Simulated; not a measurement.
# How long does r²SCAN take for CH2GeTeZn?

CH2GeTeZn has 6 atoms, and is taken here as neutral and with spin multiplicity 1. A run at the r²SCAN-D4/def2-SVP level (113 basis functions) took 6.3 s, on 2 threads of an Intel Xeon at 2.5 GHz (Skylake/Cascade Lake). Every run below took under a minute.

Neighbour distances include: Ge–Te 2.53 Å, Zn–Te 3.02 Å, C–Te 2.31 Å, Ge–C 1.93 Å. Single points, computed with an electronic-structure code. Hardware for each run: 2 threads of an Intel Xeon at 2.5 GHz (Skylake/Cascade Lake).

| Method | Basis | Energy (hartree) | Wall time | Notes |
| --- | --- | --- | --- | --- |
| r²SCAN-D4 | def2-SVP (113 functions) | −4163.22344 | 6.3 s | no search from other starts; core potential |
| HF | STO-3G (70 functions) | −10394.64057 | 25 s |  |

No ratio is drawn from the two times, since the runs differ in settings.

The r²SCAN-D4/def2-SVP run was launched with `dft run input.yaml --threads 2 --pin off --max-ram 4350MiB --events-out events.jsonl --progress --plain --runs-dir runs`.

Times are wall-clock times, each measured once on a shared host, where other jobs can slow it. The times of the program are those of a development build of December 2026. Unless noted, its times include a search for a lower state from other starts. The results hold for the settings shown, and need not be converged.
